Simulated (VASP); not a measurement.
# Timings for In3SbTe2: PBE, r²SCAN and more

The system is a crystal of composition In3SbTe2. A run at the r²SCAN level (6 atoms, 7×7×3 k mesh) finished in 6.1 min in VASP, with 1 MPI rank on an Intel Xeon. Every run below took under ten minutes.

Cell: 6 atoms, space group P-3m1, edges of 4.428, 4.428 and 10.756 Å, angles of 90°, 90° and 120°, 30.44 Å³ per atom. Single points with forces and stress, run with VASP 6.6.1. Settings: a 7×7×3 k mesh; no spin polarisation.

| Method | Basis | Gap (eV) | Pressure (GPa) | Largest force (eV/Å) | Wall time | Hardware |
| --- | --- | --- | --- | --- | --- | --- |
| PBE | PAW (In_d, Sb, Te), 520 eV | none | −0.3 | 0.144 | 4.4 min | 1 MPI rank, Intel Xeon Platinum 8259CL (Cascade Lake) |
| PBEsol | PAW (In_d, Sb, Te), 520 eV | none | −2.9 | 0.149 | 5.1 min | 1 MPI rank, Intel Xeon Platinum 8259CL (Cascade Lake) |
| r²SCAN | PAW (In_d, Sb, Te), 550 eV | none | −1.6 | 0.214 | 6.1 min | 1 MPI rank, Intel Xeon |

No ratio to PBE is drawn for r²SCAN, since the runs differ in hardware and settings. The time of r²SCAN includes a first step with PBE, which took 99 s.

Each step of the r²SCAN run was launched with `mpirun -np 1 vasp_std > vasp.out`.

Times are wall-clock times, each measured once on a host shared with other jobs, which makes it rough. The results hold for the settings shown, and need not be converged.
